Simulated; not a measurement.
# Timings for Ba2SrTeO6: PBEsol and r²SCAN

The system is a crystal of composition Ba2SrTeO6. A relaxation of cell and atoms at the r²SCAN level (10 atoms, 3×3×3 k mesh) finished in 39 s, on 1 thread of an Intel Xeon 6975P-C (Granite Rapids). Every run below took under five minutes.

Starting cell: 10 atoms, space group R-3, edges of 6.118 Å, angles of 60.8°, 16.47 Å³ per atom. Relaxations of cell and atoms, run with an electronic-structure code. Settings: no spin polarisation.
- PBEsol (plane waves to 420 eV with PAW; 6×6×6 mesh; also fields on a grid): 2.2 min on 2 threads of an Arm Neoverse V1; relaxed volume 15.67 Å³/atom, gap 3.46 eV
- r²SCAN (plane waves to 500 eV with PAW; 3×3×3 mesh): 39 s on 1 thread of an Intel Xeon 6975P-C (Granite Rapids); relaxed volume 15.91 Å³/atom, gap 4.28 eV

No cost ratio is given, since the runs differ in hardware and settings.

The r²SCAN run was launched with `dft run input.yaml --threads 1 --pin off --max-ram 2560MiB --backend cpu --events-out ev --progress --plain --runs-dir out`.

Times are wall-clock times, each measured once on a shared host, where other jobs can slow it. The program was a development build of December 2026, and later builds may differ in speed. Gaps are read on the k mesh, which can miss the band edges. Results belong to these settings; their convergence is not shown here.
